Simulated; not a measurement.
What HF and r²SCAN cost for CH4FNSi

CH4FNSi (SMILES F.N#C[SiH3]) has 8 atoms, and is taken here as neutral and with spin multiplicity 1. A run at the r²SCAN-D4/def2-SVP level (80 basis functions) finished in 1.5 s, on 2 threads of an Intel Xeon at 2.5 GHz (Skylake/Cascade Lake). Every run below took under ten seconds.

Neighbour distances: Si–C 1.87 Å, C–N 1.14 Å, Si–H 1.46 Å, F–H 0.96 Å. No bond of normal length joins CH3NSi and HF, which come within 1.61 Å. Single points, run with an electronic-structure code. Each run used 2 threads of an Intel Xeon at 2.5 GHz (Skylake/Cascade Lake).

Method     Basis                    Energy (hartree)  Wall time  Notes
r²SCAN-D4  def2-SVP (80 functions)  −484.20291        1.5 s      no search from other starts
HF         STO-3G (28 functions)    −477.05841        0.24 s

No cost ratio is given, since the runs differ in settings.

The r²SCAN-D4/def2-SVP run was launched with:
    dft run input.yaml --threads 2 --pin off --max-ram 4350MiB --events-out events.jsonl --progress --plain --runs-dir runs

Times are wall-clock times, each measured once on a shared host, where other jobs can slow it. The program was a development build of December 2026, and later builds may differ in speed. Unless noted, its times include a search for a lower state from other starts. The results hold for the settings shown, and need not be converged.
